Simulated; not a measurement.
Timings for Ga95SbN96: PBE, HSE06 and more

The system is a supercell of composition Ga95SbN96 with a charge of +2 per cell. A run at the HSE06 level (192 atoms, 1×1×1 k mesh) took 6.8 min, on one NVIDIA H100 GPU and 4 threads of an AMD EPYC 7R13 (Zen 3). Every run below took under ten minutes.

Cell: 192 atoms, edges of 12.731, 16.538 and 10.371 Å, angles of 90°, 11.37 Å³ per atom. Single points with forces, populations and analysis of states, computed with an electronic-structure code. Settings: no spin polarisation. Each one ran with one NVIDIA H100 GPU and 4 threads of an AMD EPYC 7R13 (Zen 3).

Method  Basis        k mesh         Gap (eV)  Largest force (eV/Å)  Wall time  Notes
PBE     PAW, 420 eV  1×1×1 shifted  2.21      0.010                 23 s       symmetry off
PBEsol  PAW, 420 eV  1×1×1          1.59      0.057                 20 s
r²SCAN  PAW, 500 eV  1×1×1 shifted  2.59      0.163                 35 s       symmetry off
HSE06   PAW, 420 eV  1×1×1          2.89      0.456                 6.8 min

No ratio to PBE is drawn for r²SCAN or HSE06, since the runs differ in settings. The gap is 1.30 eV wider with HSE06 than with PBEsol.

The HSE06 run was launched with:
    dft run in.yaml --threads 4 --pin off --max-ram 61750MiB --runs-dir r --events-out ev --progress --plain --backend cuda --devices 0, --max-vram 37GiB

Each time is the wall time of a single run on a host shared with other jobs, which makes it rough. Other jobs may have used the GPU too. The times of the program are those of a development build of December 2026. Gaps lie between the cell's highest filled and lowest empty level on the k mesh. The results hold for the settings shown, and need not be converged.
